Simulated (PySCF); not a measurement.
# Timings for C8H12O2: BHandHLYP and PBE0

C8H12O2 (SMILES CCCCCC#CC(=O)O) has 22 atoms, and is taken here as neutral and with spin multiplicity 1. An NMR calculation at the PBE0/pcSseg-1 level (230 basis functions) needed 41 s in PySCF, on 1 thread of an Arm Neoverse V2. Every run below took under a minute.

Neighbour distances: C–O 1.20 to 1.34 Å, C–C 1.20 to 1.53 Å, O–H 0.97 Å, C–H 1.09 Å. NMR calculations, run with PySCF 2.14.0 (with in-house routines). Settings: pcSseg-1 (230 functions); density fitting. Each run used 1 thread of an Arm Neoverse V2.

| Method | Mean C shielding (ppm) | Mean H shielding (ppm) | HOMO–LUMO gap (eV) | Wall time |
| --- | --- | --- | --- | --- |
| BHandHLYP | 127.1 | 29.98 | 9.17 | 40 s |
| PBE0 | 127.7 | 29.79 | 6.81 | 41 s |

Times are wall-clock times, each measured once on a shared host, where other jobs can slow it. The results hold for the settings shown, and need not be converged.
